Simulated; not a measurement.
# Timings for C2HOSe: r²SCAN, CCSD(T) and more

C2HOSe (SMILES [O-]C=C=[Se]) has 5 atoms, and is taken here with a charge of −1 and with spin multiplicity 1. A run at the CCSD(T)/def2-SVPD level (112 basis functions) took 37 s, on 2 threads of an Intel Xeon at 2.5 GHz (Skylake/Cascade Lake). Every run below took under a minute.

Neighbour distances: C–Se 1.78 Å, C–O 1.25 Å, C–C 1.39 Å, C–H 1.13 Å. Single points, computed with an electronic-structure code. Each one ran with 2 threads of an Intel Xeon at 2.5 GHz (Skylake/Cascade Lake).

| Method | Basis | Energy (hartree) | Correlation energy (hartree) | Wall time | Notes |
| --- | --- | --- | --- | --- | --- |
| MP2 | def2-TZVPPD (188 functions) | −2551.84267 | −0.81441 | 12 s | 12 frozen orbitals |
| CCSD(T) | def2-SVPD (112 functions) | −2551.30356 | −0.74115 | 37 s | 12 frozen orbitals |

No ratio is drawn from the two times, since the runs differ in settings.

Another geometry was used too. Neighbour distances: C–Se 1.76 Å, C–O 1.24 Å, C–C 1.34 Å, C–H 1.15 Å. Single point, run with an electronic-structure code. Settings: def2-SVPD (112 functions); no search from other starts. r²SCAN-D4 took 2.6 s on 2 threads of an Intel Xeon at 2.5 GHz (Skylake/Cascade Lake). Result: energy −2553.07732 hartree, HOMO–LUMO gap 1.26 eV.

The highest filled level lies above zero in at least one run, where the extra charge is then held only by the finite basis.

The CCSD(T)/def2-SVPD run was launched with `dft run input.yaml --threads 2 --pin off --max-ram 4350MiB --events-out events.jsonl --progress --plain --runs-dir runs`.

Each time is the wall time of a single run on a host shared with other jobs, which makes it rough. The program was a development build of December 2026, and later builds may differ in speed. Unless noted, its times include a search for a lower state from other starts. The results hold for the settings shown, and need not be converged.
